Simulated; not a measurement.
# YbPdIn2 at 3 levels of theory: results, times and hardware

The system is a crystal of composition YbPdIn2. A relaxation of cell and atoms at the r²SCAN level (8 atoms, 8×8×4 k mesh) finished in 2.8 min, on 8 threads of an Arm Neoverse V1.

Starting cell: 8 atoms, space group Cmcm, edges of 5.613, 5.613 and 7.985 Å, angles of 90°, 90° and 132.7°, 23.10 Å³ per atom. Relaxations of cell and atoms, computed with an electronic-structure code. Further output: fields on a grid. Settings: an 8×8×4 k mesh; no spin polarisation.

| Method | Basis | Relaxed volume (Å³/atom) | Gap (eV) | Wall time | Hardware |
| --- | --- | --- | --- | --- | --- |
| PBE | PAW, 420 eV | 23.03 | none | 52 s | 8 threads, Arm Neoverse V2 |
| PBEsol | PAW, 420 eV | 21.73 | none | 83 s | 8 threads, Arm Neoverse V2 |
| r²SCAN | PAW, 500 eV | 22.31 | none | 2.8 min | 8 threads, Arm Neoverse V1 |

No ratio to PBE is drawn for r²SCAN, since the runs differ in hardware and settings.

The r²SCAN run was launched with `dft run input.yaml --threads 8 --pin off --max-ram 14336MiB --backend cpu --events-out ev --progress --plain --runs-dir out`.

Times are wall-clock times, each measured once on a host shared with other jobs, which makes it rough. The program was a development build of December 2026, and later builds may differ in speed. Results belong to these settings; their convergence is not shown here.
